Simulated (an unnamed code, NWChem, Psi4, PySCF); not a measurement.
C4H6 at 15 levels of theory: results, times and hardware

C4H6 (SMILES C1=CCC1) has 10 atoms, and is taken here as neutral and with spin multiplicity 3, which need not be its ground state. A run at the CCSD(T)/def2-SVP level (86 basis functions) needed 68 s in the unnamed code, on 1 thread of an Arm Neoverse V1.

Neighbour distances: C–C 1.33 to 1.56 Å, C–H 1.08 to 1.09 Å. Single points, computed with the unnamed code. Settings: def2-SVP (86 functions); unrestricted. Each one ran with 1 thread of an Arm Neoverse V1.

Method   Energy (hartree)  Correlation energy (hartree)  Wall time  Notes
SVWN5    −154.21904        –                             5.1 s
revPBE   −155.65538        –                             8.7 s
r²SCAN   −155.60396        –                             17 s
HF       −154.66221        –                             3.9 s
B3LYP    −155.69963        –                             12 s
PBE0     −155.51342        –                             12 s
ωB97M-V  −155.60644        –                             95 s
B2PLYP   −155.50770        –                             12 s       4 frozen orbitals
MP2      −155.15596        −0.49375                      4.2 s      4 frozen orbitals
RPA@PBE  −155.48010        −0.84618                      15 s       4 frozen orbitals
CCSD(T)  −155.22444        −0.56223                      68 s       4 frozen orbitals

No ratio to SVWN5 is drawn for the higher levels, because of different settings or searches for a lower state. MP2 gives 88 % of the correlation energy of CCSD(T).

The geometry is the same as above. Single points, run with Psi4 1.11. Settings: def2-SVP (86 functions); unrestricted.

Method      Energy (hartree)  Correlation energy (hartree)  Dipole (D)  Hardware                                               Notes
PBE         −155.48074        –                             0.50        1 thread, Intel Xeon Platinum 8375C (Ice Lake)
r²SCAN      −155.60397        –                             0.43        1 thread, Intel Xeon Platinum 8259CL (Cascade Lake)    also forces
HF          −154.66221        –                             0.21        1 thread, Intel Xeon Platinum 8488C (Sapphire Rapids)
PBE0        −155.51342        –                             0.41        1 thread, Intel Xeon Platinum 8259CL (Cascade Lake)    also forces
DSD-PBEP86  −155.33708        –                             –           1 thread, Intel Xeon Platinum 8488C (Sapphire Rapids)  4 frozen orbitals; density fitting for correlation
MP2         −155.15596        −0.49375                      –           1 thread, Intel Xeon Platinum 8488C (Sapphire Rapids)  4 frozen orbitals
MP3         −155.20047        −0.53826                      –           1 thread, Intel Xeon Platinum 8488C (Sapphire Rapids)  4 frozen orbitals
CCSD        −155.20810        −0.54589                      –           1 thread, Intel Xeon Platinum 8488C (Sapphire Rapids)  4 frozen orbitals

MP2 gives 90 % of the correlation energy of CCSD.

The geometry is the same as above. Single points, run with PySCF 2.14.0. Settings: def2-SVP (86 functions); unrestricted.

Method   Energy (hartree)  Correlation energy (hartree)  Dipole (D)  Hardware                   Notes
PBE      −155.48074        –                             0.50        1 thread, Arm Neoverse V1
r²SCAN   −155.60395        –                             0.43        1 thread, Arm Neoverse V1
B3LYP    −155.69963        –                             0.41        1 thread, Arm Neoverse V1
B2PLYP   −155.50770        –                             –           1 thread, Arm Neoverse N1  4 frozen orbitals
CCSD(T)  −155.22444        −0.56223                      –           1 thread, Arm Neoverse V1  4 frozen orbitals

The geometry is the same as above. Single points, computed with NWChem 7.3.0. Settings: def2-SVP (86 functions); unrestricted.

Method  Energy (hartree)  Correlation energy (hartree)  Dipole (D)  Hardware                                               Notes
PBE     −155.48074        –                             0.50        1 thread, Intel Xeon Platinum 8488C (Sapphire Rapids)
r²SCAN  −155.60396        –                             –           1 thread, Intel Xeon Platinum 8581C (Emerald Rapids)
HF      −154.66221        –                             –           1 thread, Intel Xeon Platinum 8375C (Ice Lake)
PBE0    −155.51342        –                             0.41        1 thread, Intel Xeon Platinum 8581C (Emerald Rapids)
B2PLYP  −155.50770        –                             –           1 thread, AMD EPYC 9R45 (Zen 5)                        4 frozen orbitals
MP2     −155.15596        −0.49375                      –           1 thread, Intel Xeon Platinum 8375C (Ice Lake)         4 frozen orbitals
MP3     −155.20047        −0.53826                      –           1 thread, Intel Xeon Platinum 8375C (Ice Lake)         4 frozen orbitals
CCSD    −155.20810        −0.54589                      –           1 thread, AMD EPYC 9R14 (Zen 4)                        4 frozen orbitals

MP2 gives 90 % of the correlation energy of CCSD.

The CCSD(T) (unnamed code) run was launched with:
    dft run in.yaml --threads 1 --pin off --max-ram 3480MiB --events-out events.jsonl --progress --plain --runs-dir runs

Times are wall-clock times, each measured once on a host shared with other jobs, which makes it rough. The unnamed code was a development build of December 2026, and later builds may differ in speed. Unless noted, its times include a search for a lower state from other starts. Results belong to these settings; their convergence is not shown here.
